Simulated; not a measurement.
# Mg2HfO4 at 2 levels of theory: results, times and hardware

The system is a crystal of composition Mg2HfO4. A run at the r²SCAN level (14 atoms, 6×6×6 k mesh) took 22 s, on 1 thread of an Intel Xeon at 2.7 GHz. Every run below took under a minute.

Cell: 14 atoms, space group Fd-3m, edges of 6.144 Å, angles of 60°, 11.72 Å³ per atom. Single points with forces and stress, computed with an electronic-structure code. Settings: no spin polarisation. Each run used 1 thread of an Intel Xeon at 2.7 GHz.
- PBE (plane waves to 420 eV with PAW; 4×4×4 mesh): 6.7 s; gap 4.37 eV, pressure 0.0 GPa, largest force 0.001 eV/Å
- r²SCAN (plane waves to 500 eV with PAW; 6×6×6 mesh): 22 s; gap 5.06 eV, pressure −4.7 GPa, largest force 0.111 eV/Å

No ratio is drawn from the two times, since the runs differ in settings.

The r²SCAN run was launched with `dft run input.yaml --threads 1 --pin off --max-ram 2560MiB --backend cpu --events-out ev --progress --plain --runs-dir out`.

Each time is the wall time of a single run on a host shared with other jobs, which makes it rough. The times of the program are those of a development build of December 2026. Gaps are read on the k mesh, which can miss the band edges. Results belong to these settings; their convergence is not shown here.
